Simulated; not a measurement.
CH4ClNOSi at 11 levels of theory: results, times and hardware

CH4ClNOSi (SMILES N=C(Cl)[SiH2]O) has 9 atoms, and is taken here as neutral and with spin multiplicity 1. A run at the CCSD(T)/def2-TZVPP level (233 basis functions) took 53 s, on 4 threads of an Intel Xeon at 2.8 GHz. Every run below took under a minute.

Neighbour distances include: C–Cl 1.77 Å, Si–O 1.63 Å, Si–C 1.90 Å, C–N 1.25 Å. Single points, run with an electronic-structure code. Each run used 4 threads of an Intel Xeon at 2.8 GHz.

Method      Basis                       Energy (hartree)  Correlation energy (hartree)  HOMO–LUMO gap (eV)  Dipole (D)  Wall time  Notes
LDA         def2-TZVPP (233 functions)  −916.32006        –                             4.66                –           0.95 s
revPBE-D4   def2-TZVPP (233 functions)  −920.13979        –                             4.82                –           1.4 s
B97M-V      def2-TZVPP (233 functions)  −920.08730        –                             5.49                –           4.6 s
r²SCAN-D4   def2-TZVPP (233 functions)  −920.17006        –                             5.25                1.10        3.1 s      also forces
HSE06-D4    def2-TZVPP (233 functions)  −919.83118        –                             6.42                –           2.4 s
PBE0-D4     def2-TZVPP (233 functions)  −919.85397        –                             7.21                –           2.2 s
r²SCANh-D4  def2-TZVPP (233 functions)  −920.15568        –                             6.15                –           3.3 s
PBE-QIDH    def2-TZVPP (233 functions)  −919.65410        –                             –                   –           3.8 s      13 frozen orbitals
MP2         def2-QZVPP (431 functions)  −919.08588        −0.98249                      –                   –           13 s       13 frozen orbitals
RPA@PBE     def2-TZVPP (233 functions)  −919.47539        −1.46783                      –                   –           3.2 s      13 frozen orbitals
CCSD(T)     def2-TZVPP (233 functions)  −919.06149        −0.98784                      –                   –           53 s       13 frozen orbitals

At the same numerical settings on the same kind of machine, PBE-QIDH/def2-TZVPP took about 2.8 times as long as revPBE-D4/def2-TZVPP, RPA@PBE/def2-TZVPP about 2.4 times and CCSD(T)/def2-TZVPP about 39 times. No ratio to revPBE-D4/def2-TZVPP is drawn for r²SCAN-D4/def2-TZVPP or MP2/def2-QZVPP, since the runs differ in settings.

The CCSD(T)/def2-TZVPP run was launched with:
    dft run in.yaml --threads 4 --pin off --events-out ev --progress --plain --max-ram 10444MiB

Each time is the wall time of a single run on a host shared with other jobs, which makes it rough. The times of the program are those of a development build of December 2026. Unless noted, its times include a search for a lower state from other starts. The results hold for the settings shown, and need not be converged.
